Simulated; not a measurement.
# How long does PBE0 take for Pb4Te4?

Pb4Te4 has 8 atoms, and is taken here with a charge of −1 and with spin multiplicity 2. A run at the PBE0-D4/def2-SVP level (208 basis functions) took 2.2 min, on 4 threads of an Arm Neoverse V2. Every run below took under five minutes.

Neighbour distances: Pb–Te 3.06 Å. Single points, computed with an electronic-structure code. Settings: def2-SVP (208 functions); unrestricted; no search from other starts; core potential. Hardware for each run: 4 threads of an Arm Neoverse V2.

| Method | Energy (hartree) | Wall time | Notes |
| --- | --- | --- | --- |
| PBE-D4 | −1844.19485 | 64 s | started from an earlier run |
| PBE0-D4 | −1844.13055 | 2.2 min |  |
| r²SCAN0-D4 | −1844.49713 | 2.3 min | started from an earlier run |

No ratio to PBE-D4 is drawn for PBE0-D4 or r²SCAN0-D4, because of different settings or a start from an earlier run. The highest filled level lies above zero in at least one run, where the extra charge is then held only by the finite basis.

The PBE0-D4 run was launched with `dft run in.yaml --threads 4 --pin off --events-out ev --progress --plain --max-ram 6963MiB`.

Each time is the wall time of a single run on a shared host, where other jobs can slow it. The times of the program are those of a development build of December 2026. The results hold for the settings shown, and need not be converged.
